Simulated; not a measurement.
LiAlBH3 at 6 levels of theory: results, times and hardware

LiAlBH3 has 6 atoms, and is taken here as neutral and with spin multiplicity 1. A run at the CCSD(T)/def2-TZVPP level (134 basis functions) finished in 8.0 s, on 2 threads of an Arm Neoverse V1. Every run below took under ten seconds.

Neighbour distances include: Al–B 1.96 Å, Li–Al 2.88 Å, Li–B 2.13 Å, Al–H 1.59 Å. Single points, computed with an electronic-structure code. Settings: def2-TZVPP (134 functions). Each run used 2 threads of an Arm Neoverse V1.

Method     Energy (hartree)  Correlation energy (hartree)  HOMO–LUMO gap (eV)  Wall time  Notes
PBE-D4     −276.34818        –                             –                   1.4 s
r²SCAN-D4  −276.49915        –                             –                   2.7 s
B3LYP-D4   −276.59508        –                             –                   1.9 s
PBE0-D4    −276.38012        –                             3.22                1.9 s
ωB97M-V    −276.49885        –                             –                   6.5 s
CCSD(T)    −276.02325        −0.29213                      –                   8.0 s      6 frozen orbitals

At the same numerical settings on the same kind of machine, r²SCAN-D4 took about 1.9 times as long as PBE-D4, ωB97M-V about 4.6 times and CCSD(T) about 5.7 times.

The CCSD(T) run was launched with:
    dft run in.yaml --threads 2 --pin off --events-out ev --progress --plain --max-ram 4352MiB

Each time is the wall time of a single run on a host shared with other jobs, which makes it rough. The times of the program are those of a development build of December 2026. Unless noted, its times include a search for a lower state from other starts. Results belong to these settings; their convergence is not shown here.
